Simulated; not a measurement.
# The cost of calculations on AlGeSiHF2

AlGeSiHF2 (SMILES [F][Al-]1([F])[SiH]=[Ge+]1) has 6 atoms, and is taken here as neutral and with spin multiplicity 1. A run at the CCSD(T)/def2-SVP level (101 basis functions) took 9.0 s, on 1 thread of an Intel Xeon 6975P-C (Granite Rapids).

Neighbour distances include: Ge–Si 2.20 Å, Al–Ge 2.65 Å, Al–Si 2.59 Å, Al–F 1.68 Å. Single points, run with an electronic-structure code. Each one ran with 1 thread of an Intel Xeon 6975P-C (Granite Rapids).

| Method | Basis | Energy (hartree) | Correlation energy (hartree) | HOMO–LUMO gap (eV) | Dipole (D) | Wall time | Notes |
| --- | --- | --- | --- | --- | --- | --- | --- |
| PBE0 | def2-TZVPD (229 functions) | −2808.75111 | – | 3.43 | 3.44 | 11 s | also forces |
| MP2 | def2-TZVPP (208 functions) | −2806.81240 | −0.93249 | – | – | 7.2 s | 21 frozen orbitals |
| CCSD(T) | def2-SVP (101 functions) | −2805.95530 | −0.78524 | – | – | 9.0 s | 21 frozen orbitals |

No ratio to PBE0/def2-TZVPD is drawn for MP2/def2-TZVPP or CCSD(T)/def2-SVP, since the runs differ in settings.

Another geometry was used too. Neighbour distances include: Ge–Si 2.21 Å, Al–Ge 2.45 Å, Al–Si 2.55 Å, Al–F 1.67 to 1.68 Å. Single point, computed with an electronic-structure code. Settings: def2-SVP (101 functions); no search from other starts. r²SCAN-D4 took 1.8 s on 1 thread of an Intel Xeon 6975P-C (Granite Rapids). Result: energy −2808.59642 hartree, HOMO–LUMO gap 1.99 eV.

The CCSD(T)/def2-SVP run was launched with `dft run input.yaml --threads 1 --pin off --max-ram 2610MiB --events-out events.jsonl --progress --plain --runs-dir runs`.

Each time is the wall time of a single run on a shared host, where other jobs can slow it. The program was a development build of December 2026, and later builds may differ in speed. Unless noted, its times include a search for a lower state from other starts. The results hold for the settings shown, and need not be converged.
